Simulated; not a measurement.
# C4H5FSSi: results and run times by method

C4H5FSSi (SMILES F[SiH2]C=CC=C=S) has 12 atoms, and is taken here as neutral and with spin multiplicity 1. A run at the CCSD(T)/def2-SVP level (131 basis functions) needed 18 s, on 4 threads of an Arm Neoverse V1. Every run below took under a minute.

Neighbour distances include: Si–F 1.63 Å, C–S 1.55 Å, Si–C 1.85 Å, C–C 1.33 to 1.45 Å. Single points, computed with an electronic-structure code. Each one ran with 4 threads of an Arm Neoverse V1.
- MP2 (def2-TZVPP, 309 functions; 15 frozen orbitals): 9.6 s; energy −941.57585 hartree, correlation energy −1.16187 hartree
- CCSD(T) (def2-SVP, 131 functions; 15 frozen orbitals): 18 s; energy −940.88110 hartree, correlation energy −1.01405 hartree

No ratio is drawn from the two times, since the runs differ in settings.

Another geometry was used too. Neighbour distances include: Si–F 1.61 Å, C–S 1.55 Å, Si–C 1.87 Å, C–C 1.31 to 1.44 Å. Single point, computed with an electronic-structure code. Settings: def2-SVP (131 functions); no search from other starts. r²SCAN-D4 took 1.8 s on 4 threads of an Arm Neoverse V1. Result: energy −942.35769 hartree.

The CCSD(T)/def2-SVP run was launched with `dft run input.yaml --threads 4 --pin off --max-ram 7830MiB --events-out events.jsonl --progress --plain --runs-dir runs`.

Times are wall-clock times, each measured once on a host shared with other jobs, which makes it rough. The times of the program are those of a development build of December 2026. Unless noted, its times include a search for a lower state from other starts. Results belong to these settings; their convergence is not shown here.
